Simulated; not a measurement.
Timings for C4H6F2OS: HF and r²SCAN

C4H6F2OS (SMILES O=S1CC(F)C(F)C1) has 14 atoms, and is taken here as neutral and with spin multiplicity 1. A run at the r²SCAN-D4/def2-SVP level (146 basis functions) finished in 2.0 s, on 4 threads of an Arm Neoverse V2.

Neighbour distances include: S–O 1.46 Å, C–S 1.87 to 1.88 Å, C–F 1.37 to 1.38 Å, C–C 1.51 to 1.53 Å. Single points, run with an electronic-structure code. Each run used 4 threads of an Arm Neoverse V2.

Method     Basis                     Energy (hartree)  Wall time  Notes
r²SCAN-D4  def2-SVP (146 functions)  −828.38598        2.0 s      no search from other starts
HF         STO-3G (50 functions)     −816.05120        0.20 s

No cost ratio is given, since the runs differ in settings.

The r²SCAN-D4/def2-SVP run was launched with:
    dft run input.yaml --threads 4 --pin off --max-ram 7830MiB --events-out events.jsonl --progress --plain --runs-dir runs

Times are wall-clock times, each measured once on a shared host, where other jobs can slow it. The program was a development build of December 2026, and later builds may differ in speed. Unless noted, its times include a search for a lower state from other starts. The results hold for the settings shown, and need not be converged.
